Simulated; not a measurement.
# What PBE and CCSD(T) cost for Li5H6

Li5H6 has 11 atoms, and is taken here with a charge of +1 and with spin multiplicity 1. A run at the CCSD(T)/def2-TZVPP level (179 basis functions) finished in 17 s, on 4 threads of an Arm Neoverse V2, building on an earlier run. Every run below took under a minute.

Neighbour distances: Li–Li 2.48 to 2.84 Å, Li–H 1.79 to 1.87 Å, H–H 0.75 Å. No bond of normal length joins Li5H4 and H2, which come within 2.11 Å. Single points, computed with an electronic-structure code. Each run used 4 threads of an Arm Neoverse V2.

| Method | Basis | Energy (hartree) | Correlation energy (hartree) | HOMO–LUMO gap (eV) | Wall time | Notes |
| --- | --- | --- | --- | --- | --- | --- |
| PBE-D4 | def2-TZVP (106 functions) | −40.90068 | – | 2.76 | 0.65 s | no search from other starts; started from an earlier run |
| r²SCAN-D4 | def2-TZVP (106 functions) | −41.00699 | – | 3.70 | 1.2 s | no search from other starts; started from an earlier run |
| PBE0-D4 | def2-TZVP (106 functions) | −40.93185 | – | 4.46 | 0.70 s |  |
| CCSD(T) | def2-TZVPP (179 functions) | −40.95904 | −0.37289 | – | 17 s | no frozen orbitals; no search from other starts; started from an earlier run |

No ratio to PBE-D4/def2-TZVP is drawn for r²SCAN-D4/def2-TZVP, PBE0-D4/def2-TZVP or CCSD(T)/def2-TZVPP, because of different settings or a start from an earlier run.

The CCSD(T)/def2-TZVPP run was launched with `dft run in.yaml --threads 4 --pin off --events-out ev --progress --plain --max-ram 3916MiB`.

Each time is the wall time of a single run on a host shared with other jobs, which makes it rough. The program was a development build of December 2026, and later builds may differ in speed. Unless noted, its times include a search for a lower state from other starts. Results belong to these settings; their convergence is not shown here.
